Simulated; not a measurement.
# La6YO: results and run times by method

The system is a crystal of composition La6YO. A run at the r²SCAN level (8 atoms, 6×6×6 k mesh) needed 63 s, on 1 thread of an Intel Xeon Platinum 8375C (Ice Lake). Every run below took under five minutes.

Cell: 8 atoms, space group R-3, edges of 6.501 Å, angles of 100°, 32.58 Å³ per atom. Single points with forces and stress, computed with an electronic-structure code. Settings: a 6×6×6 k mesh; no spin polarisation. Hardware for each run: 1 thread of an Intel Xeon Platinum 8375C (Ice Lake).

| Method | Basis | Gap (eV) | Pressure (GPa) | Largest force (eV/Å) | Wall time |
| --- | --- | --- | --- | --- | --- |
| PBE | PAW, 420 eV | none | 0.0 | 0.022 | 34 s |
| r²SCAN | PAW, 500 eV | none | 0.2 | 0.096 | 63 s |

No cost ratio is given, since the runs differ in settings.

The r²SCAN run was launched with `dft run input.yaml --threads 1 --pin off --max-ram 2560MiB --backend cpu --events-out ev --progress --plain --runs-dir out`.

Each time is the wall time of a single run on a host shared with other jobs, which makes it rough. The program was a development build of December 2026, and later builds may differ in speed. Results belong to these settings; their convergence is not shown here.
